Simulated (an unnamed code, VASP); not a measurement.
# How long does r²SCAN take for KGaH4?

The system is a periodic cell of composition KGaH4. A run at the r²SCAN level (24 atoms, 3×5×4 k mesh) needed 84 s in the unnamed code, on 1 thread of an Arm Neoverse V2.

Cell: 24 atoms, space group Pnma, edges of 8.975, 5.509 and 7.229 Å, angles of 90°, 14.89 Å³ per atom. Single points with forces and stress, computed with the unnamed code. Settings: no spin polarisation.
- PBE (plane waves to 420 eV with PAW; 2×4×4 mesh): 28 s on 1 thread of an Arm Neoverse V1; gap 5.07 eV, pressure 1.1 GPa, largest force 0.145 eV/Å
- r²SCAN (plane waves to 500 eV with PAW; 3×5×4 mesh; also populations, fields on a grid and field gradients): 84 s on 1 thread of an Arm Neoverse V2; gap 5.52 eV, pressure −0.1 GPa, largest force 0.039 eV/Å

No cost ratio is given, since the runs differ in hardware and settings.

The cell is the same as above. Single point with forces, stress and field gradients, computed with VASP 6.6.1. Settings: plane waves to 520 eV with PAW (Ga_d, H, K_sv); a 3×5×4 k mesh; no spin polarisation; r²SCAN on one NVIDIA H100 GPU and 1 MPI rank on an AMD EPYC 7R13 (Zen 3). Result: gap 5.51 eV, pressure −0.1 GPa, largest force 0.024 eV/Å.

The r²SCAN (unnamed code) run was launched with `dft run input.yaml --threads 1 --pin off --max-ram 2560MiB --backend cpu --events-out ev --progress --plain --runs-dir out`.

Times are wall-clock times, each measured once on a host shared with other jobs, which makes it rough. The times of the unnamed code are those of a development build of December 2026. Gaps are read on the k mesh, which can miss the band edges. Results belong to these settings; their convergence is not shown here.
